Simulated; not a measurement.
CaLa3Hf4: results and run times by method

The system is a crystal of composition CaLa3Hf4. A run at the r²SCAN level (8 atoms, 6×6×6 k mesh) took 66 s, on 1 thread of an Intel Xeon Platinum 8259CL (Cascade Lake).

Cell: 8 atoms, space group Im-3m, edges of 6.626 Å, angles of 109.5°, 27.99 Å³ per atom. Single points with forces and stress, run with an electronic-structure code. Settings: a 6×6×6 k mesh; no spin polarisation. Each run used 1 thread of an Intel Xeon Platinum 8259CL (Cascade Lake).

Method  Basis        Gap (eV)  Pressure (GPa)  Wall time  Notes
PBE     PAW, 420 eV  none      0.0             3.3 min    also bands on a path, DOS, Bader charges, populations and fields on a grid
r²SCAN  PAW, 500 eV  none      −0.1            66 s

No ratio is drawn from the two times, since the runs differ in settings.

The r²SCAN run was launched with:
    dft run input.yaml --threads 1 --pin off --max-ram 2560MiB --backend cpu --events-out ev --progress --plain --runs-dir out

Times are wall-clock times, each measured once on a host shared with other jobs, which makes it rough. The times of the program are those of a development build of December 2026. Results belong to these settings; their convergence is not shown here.
